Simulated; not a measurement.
# How long does PBE0 take for MoOCl3F?

MoOCl3F has 6 atoms, and is taken here as neutral and with spin multiplicity 3, which need not be its ground state. A run at the PBE0/def2-TZVPD level (258 basis functions) needed 48 s, on 2 threads of an Arm Neoverse V2. Every run below took under a minute.

Neighbour distances: Mo–Cl 2.14 to 2.59 Å, Mo–F 1.86 Å, Mo–O 1.63 Å. Single points, computed with an electronic-structure code. Settings: unrestricted. Each run used 2 threads of an Arm Neoverse V2.
- r²SCAN-D4 (def2-SVP, 113 functions; no search from other starts; core potential): 10 s; energy −1623.30679 hartree
- HF (STO-3G, 64 functions): 11 s; energy −5471.76253 hartree

No cost ratio is given, since the runs differ in settings. ⟨S²⟩ of the unrestricted determinant reaches 2.43, against 2.00 for a pure spin state.

Another geometry was used too. Neighbour distances: Mo–Cl 2.28 Å, Mo–F 1.85 Å, Mo–O 1.63 Å. Single point, computed with an electronic-structure code. Settings: def2-TZVPD (258 functions); unrestricted; core potential. PBE0 took 48 s on 2 threads of an Arm Neoverse V2. Result: energy −1623.49907 hartree.

The PBE0/def2-TZVPD run was launched with `dft run input.yaml --threads 2 --pin off --max-ram 5220MiB --events-out events.jsonl --progress --plain --runs-dir runs`.

Each time is the wall time of a single run on a shared host, where other jobs can slow it. The times of the program are those of a development build of December 2026. Unless noted, its times include a search for a lower state from other starts. Results belong to these settings; their convergence is not shown here.
